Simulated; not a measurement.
# What PBE and HSE06 cost for In30Ga2P32

The system is a supercell of composition In30Ga2P32. A run at the HSE06 level (64 atoms, 1×1×1 shifted k mesh) needed 27 s, on one NVIDIA GB200 GPU and 8 threads of an Arm Neoverse V2. Every run below took under five minutes.

Cell: 64 atoms, edges of 11.756 Å, angles of 90°, 25.39 Å³ per atom. Single points with forces, populations and analysis of states, computed with an electronic-structure code. Settings: a 1×1×1 shifted k mesh; no spin polarisation; symmetry off.
- LDA (plane waves to 420 eV with PAW): 9.6 s on one NVIDIA H100 GPU and 2 threads of an AMD EPYC 7R13 (Zen 3); gap 1.51 eV, largest force 0.035 eV/Å
- PBE (plane waves to 420 eV with PAW): 7.7 s on one NVIDIA H100 GPU and 2 threads of an AMD EPYC 7R13 (Zen 3); gap 1.71 eV, largest force 0.035 eV/Å
- r²SCAN (plane waves to 500 eV with PAW): 16 s on one NVIDIA H100 GPU and 2 threads of an AMD EPYC 7R13 (Zen 3); gap 2.07 eV, largest force 0.060 eV/Å
- HSE06 (plane waves to 420 eV with PAW): 27 s on one NVIDIA GB200 GPU and 8 threads of an Arm Neoverse V2; gap 2.51 eV, largest force 0.046 eV/Å
- PBE0 (plane waves to 420 eV with PAW): 89 s on one NVIDIA H100 GPU and 2 threads of an AMD EPYC 7R13 (Zen 3); gap 3.20 eV, largest force 0.048 eV/Å

No ratio to PBE is drawn for r²SCAN, HSE06 or PBE0, because of different hardware or settings or a GPU on a shared host. The gap is 0.80 eV wider with HSE06 than with PBE.

The HSE06 run was launched with `dft run in.yaml --threads 8 --pin off --max-ram 118750MiB --runs-dir r --events-out ev --progress --plain --backend cuda --devices 0, --max-vram 170GiB`.

Times are wall-clock times, each measured once on a shared host, where other jobs can slow it. Other jobs may have used the GPU too. The program was a development build of December 2026, and later builds may differ in speed. Gaps lie between the cell's highest filled and lowest empty level on the k mesh. The results hold for the settings shown, and need not be converged.
